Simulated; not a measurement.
# What HF and r²SCAN cost for SnSiNH4

SnSiNH4 (SMILES [SiH2][NH][SnH]) has 7 atoms, and is taken here as neutral and with spin multiplicity 2. A run at the r²SCAN-D4/def2-SVP level (78 basis functions) finished in 4.5 s, on 1 thread of an AMD EPYC 7R43 (Zen 3). Every run below took under ten seconds.

Neighbour distances include: Sn–N 2.11 Å, Si–N 1.71 Å, Sn–H 1.84 Å, Si–H 1.46 Å. Single points, computed with an electronic-structure code. Settings: unrestricted. Each run used 1 thread of an AMD EPYC 7R43 (Zen 3).
- r²SCAN-D4 (def2-SVP, 78 functions; no search from other starts; core potential): 4.5 s; energy −560.79572 hartree
- HF (STO-3G, 45 functions): 2.8 s; energy −6304.88779 hartree

No ratio is drawn from the two times, since the runs differ in settings.

The r²SCAN-D4/def2-SVP run was launched with `dft run input.yaml --threads 1 --pin off --max-ram 2610MiB --events-out events.jsonl --progress --plain --runs-dir runs`.

Times are wall-clock times, each measured once on a shared host, where other jobs can slow it. The program was a development build of December 2026, and later builds may differ in speed. Unless noted, its times include a search for a lower state from other starts. The results hold for the settings shown, and need not be converged.
